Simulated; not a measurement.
C3H7NO: results and run times by method

C3H7NO (SMILES NCC=CO) has 12 atoms, and is taken here as neutral and with spin multiplicity 1. A run at the CCSD(T)/def2-TZVPP level (253 basis functions) took 2.9 min, on 4 threads of an Arm Neoverse V1.

Neighbour distances include: C–O 1.34 Å, C–N 1.47 Å, C–C 1.34 to 1.50 Å, O–H 0.99 Å. Single points, run with an electronic-structure code. Each one ran with 4 threads of an Arm Neoverse V1.

Method     Basis                       Energy (hartree)  Correlation energy (hartree)  HOMO–LUMO gap (eV)  Dipole (D)  Wall time  Notes
LDA        def2-TZVPP (253 functions)  −246.50152        –                             4.62                –           1.6 s
BLYP-D4    def2-TZVPP (253 functions)  −248.51480        –                             4.53                –           2.5 s
B97M-V     def2-TZVPP (253 functions)  −248.55465        –                             5.13                –           8.5 s
r²SCAN-D4  def2-TZVPP (253 functions)  −248.44757        –                             5.27                2.87        5.5 s      also forces
HSE06-D4   def2-TZVPP (253 functions)  −248.29240        –                             5.94                –           3.4 s
LC-ωPBE    def2-TZVPP (253 functions)  −248.43210        –                             11.51               –           2.7 s
PBE0-D4    def2-TZVPP (253 functions)  −248.30617        –                             6.71                –           3.7 s
B2PLYP     def2-TZVPP (253 functions)  −248.38414        –                             –                   –           7.0 s      5 frozen orbitals
MP2        def2-QZVPP (495 functions)  −248.09682        −1.02235                      –                   –           38 s       5 frozen orbitals
RPA@PBE    def2-TZVPP (253 functions)  −248.53898        −1.52899                      –                   –           7.5 s      5 frozen orbitals
CCSD(T)    def2-TZVPP (253 functions)  −248.09243        −1.02941                      –                   –           2.9 min    5 frozen orbitals

On like hardware and at like settings, B2PLYP/def2-TZVPP took about 4.5 times as long as LDA/def2-TZVPP, RPA@PBE/def2-TZVPP about 4.8 times and CCSD(T)/def2-TZVPP about 110 times. No ratio to LDA/def2-TZVPP is drawn for r²SCAN-D4/def2-TZVPP or MP2/def2-QZVPP, since the runs differ in settings.

The CCSD(T)/def2-TZVPP run was launched with:
    dft run in.yaml --threads 4 --pin off --events-out ev --progress --plain --max-ram 10444MiB

Times are wall-clock times, each measured once on a host shared with other jobs, which makes it rough. The times of the program are those of a development build of December 2026. Unless noted, its times include a search for a lower state from other starts. Results belong to these settings; their convergence is not shown here.
